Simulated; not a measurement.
# What PBE and CCSD(T) cost for C2H7AlBF

C2H7AlBF has 12 atoms, and is taken here as neutral and with spin multiplicity 1. A run at the CCSD(T)/def2-TZVPP level (264 basis functions) finished in 2.8 min, on 4 threads of an Arm Neoverse V1.

Neighbour distances include: Al–C 2.16 to 2.42 Å, Al–B 2.26 Å, C–F 1.36 Å, B–C 1.47 to 1.61 Å. Single points, computed with an electronic-structure code. Hardware for each run: 4 threads of an Arm Neoverse V1.

| Method | Basis | Energy (hartree) | Correlation energy (hartree) | HOMO–LUMO gap (eV) | Dipole (D) | Wall time | Notes |
| --- | --- | --- | --- | --- | --- | --- | --- |
| PBE-D4 | def2-TZVPP (264 functions) | −447.22190 | – | 4.03 | 2.17 | 2.7 s | also forces |
| r²SCAN-D4 | def2-TZVPP (264 functions) | −447.47013 | – | 4.52 | 2.27 | 5.5 s | also forces |
| B3LYP-D4 | def2-TZVPP (264 functions) | −447.65265 | – | 5.64 | 2.30 | 5.0 s | also forces |
| PBE0-D4 | def2-TZVPP (264 functions) | −447.26436 | – | 6.04 | – | 3.0 s |  |
| ωB97X-V | def2-TZVPP (264 functions) | −447.50212 | – | 10.29 | – | 7.5 s |  |
| B2PLYP | def2-TZVPP (264 functions) | −447.32529 | – | – | – | 6.0 s | 9 frozen orbitals |
| MP2 | def2-QZVPP (508 functions) | −446.76445 | −0.85035 | – | – | 25 s | 9 frozen orbitals |
| CCSD(T) | def2-TZVPP (264 functions) | −446.76706 | −0.86955 | – | – | 2.8 min | 9 frozen orbitals |

With matching settings and hardware, r²SCAN-D4/def2-TZVPP took about 2.0 times as long as PBE-D4/def2-TZVPP, and B3LYP-D4/def2-TZVPP about 1.8 times. No ratio to PBE-D4/def2-TZVPP is drawn for the other higher levels, since the runs differ in settings.

The CCSD(T)/def2-TZVPP run was launched with `dft run in.yaml --threads 4 --pin off --events-out ev --progress --plain --max-ram 10444MiB`.

Times are wall-clock times, each measured once on a host shared with other jobs, which makes it rough. The program was a development build of December 2026, and later builds may differ in speed. Unless noted, its times include a search for a lower state from other starts. The results hold for the settings shown, and need not be converged.
